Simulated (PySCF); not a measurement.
# C4H6O: results and run times by method

C4H6O (SMILES C#CCCO) has 11 atoms, and is taken here as neutral and with spin multiplicity 1. An NMR calculation at the PBE0/pcSseg-1 level (115 basis functions) needed 8.4 s in PySCF, on 1 thread of an Arm Neoverse V2. Every run below took under a minute.

Neighbour distances: C–O 1.40 Å, C–C 1.21 to 1.52 Å, O–H 0.96 Å, C–H 1.07 to 1.11 Å. NMR calculations, computed with PySCF 2.14.0 (with in-house routines). Settings: density fitting. Each run used 1 thread of an Arm Neoverse V2.

| Method | Basis | Mean C shielding (ppm) | Mean H shielding (ppm) | HOMO–LUMO gap (eV) | Wall time | Notes |
| --- | --- | --- | --- | --- | --- | --- |
| PBE | pcSseg-2 (264 functions) | 116.1 | 28.74 | 6.15 | 29 s |  |
| PBE0 | pcSseg-1 (115 functions) | 122.8 | 28.91 | 8.89 | 8.4 s | also field gradients and fields on a grid |

No cost ratio is given, since the runs differ in settings.

Times are wall-clock times, each measured once on a host shared with other jobs, which makes it rough. Results belong to these settings; their convergence is not shown here.
